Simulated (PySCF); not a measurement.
# What RPA@PBE and G₀W₀@PBE0 cost for CH4SZn

The system is CH4SZn in a periodic box. A run at the G₀W₀@PBE0 level (7 atoms, 1×1×1 k mesh) took 53 s in PySCF, on 2 threads of an Arm Neoverse V1, building on an earlier run. Every run below took under a minute.

Cell: 7 atoms, edges of 14.000, 13.000 and 12.000 Å, angles of 90°. Single points, computed with PySCF 2.14.0. Settings: Gaussian basis 6-31g* (all-electron); a 1×1×1 k mesh; no spin polarisation; integrals read from an earlier run. Hardware for each run: 2 threads of an Arm Neoverse V1.

| Method | Gap (eV) | Correlation energy (eV/atom) | Wall time | Notes |
| --- | --- | --- | --- | --- |
| RPA@PBE | – | −3.165 | 48 s | 11 frozen bands; time includes a second solve with a finite-size correction |
| G₀W₀@PBE0 | 10.05 | – | 53 s | 11 frozen bands |

No ratio is drawn from the two times, because of a start from an earlier run. The 10.05 eV of G₀W₀@PBE0 is a quasiparticle gap; its starting point has 6.72 eV.

The G₀W₀@PBE0 run was launched with `OMP_NUM_THREADS=2 python -u run.py > log`.

Each time is the wall time of a single run on a host shared with other jobs, which makes it rough. Gaps lie between the cell's highest filled and lowest empty level on the k mesh. Results belong to these settings; their convergence is not shown here.
